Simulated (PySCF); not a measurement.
The cost of calculations on C2H6FGeO2

C2H6FGeO2 (SMILES [F][GeH2-]1[O]CC[O]1) has 12 atoms, and is taken here with a charge of −1 and with spin multiplicity 1. An NMR calculation at the PBE0/pcSseg-1 level (156 basis functions) finished in 14 s in PySCF, on 1 thread of an Arm Neoverse V1.

Neighbour distances include: Ge–F 1.87 Å, Ge–O 1.85 to 1.95 Å, C–O 1.37 to 1.39 Å, C–C 1.53 Å. NMR calculation, computed with PySCF 2.14.0 (with in-house routines). Settings: pcSseg-1 (156 functions); density fitting. PBE0 took 14 s on 1 thread of an Arm Neoverse V1. Result: mean C shielding 115.9 ppm, mean H shielding 27.25 ppm, HOMO–LUMO gap 7.63 eV.

The geometry is the same as above. Single point, run with PySCF 2.14.0 (with in-house routines). Settings: ma-def2-SVP (156 functions); density fitting; continuum solvent, dichloromethane. ωB97X-D3(BJ) took 6.6 s on 1 thread of an Arm Neoverse V1. Result: energy −2406.84081 hartree, HOMO–LUMO gap 10.67 eV.

Each time is the wall time of a single run on a host shared with other jobs, which makes it rough. Results belong to these settings; their convergence is not shown here.
